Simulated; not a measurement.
# What PBE and CCSD(T) cost for C4H13AlSi

C4H13AlSi has 19 atoms, and is taken here with a charge of +1 and with spin multiplicity 2. A run at the CCSD(T)/def2-SVP level (157 basis functions) needed 20 s, on one NVIDIA H100 GPU and 2 threads of an AMD EPYC 7R13 (Zen 3), building on an earlier run. Every run below took under a minute.

Neighbour distances include: Al–Si 2.48 Å, Al–C 1.98 Å, C–C 1.54 Å, Si–H 1.51 Å. Single points, computed with an electronic-structure code. Settings: unrestricted; no search from other starts. Each run used one NVIDIA H100 GPU and 2 threads of an AMD EPYC 7R13 (Zen 3).

| Method | Basis | Energy (hartree) | Correlation energy (hartree) | Wall time | Notes |
| --- | --- | --- | --- | --- | --- |
| PBE-D4 | def2-TZVP (276 functions) | −691.41229 | – | 20 s | started from an earlier run |
| PBE0-D4 | def2-TZVP (276 functions) | −691.48683 | – | 17 s |  |
| ωB97X-V | def2-TZVP (276 functions) | −691.77661 | – | 21 s | started from an earlier run |
| CCSD(T) | def2-SVP (157 functions) | −690.14092 | −0.85159 | 20 s | 14 frozen orbitals; started from an earlier run |

No ratio to PBE-D4/def2-TZVP is drawn for PBE0-D4/def2-TZVP, ωB97X-V/def2-TZVP or CCSD(T)/def2-SVP, because of different settings or a start from an earlier run. A busy host probably lengthened these runs.

The CCSD(T)/def2-SVP run was launched with `dft run in.yaml --threads 2 --pin off --events-out ev --progress --plain --max-ram 32768MiB --backend cuda --devices 0, --max-vram 18GiB`.

Times are wall-clock times, each measured once on a shared host, where other jobs can slow it. Other jobs may have used the GPU too. The program was a development build of December 2026, and later builds may differ in speed. The results hold for the settings shown, and need not be converged.
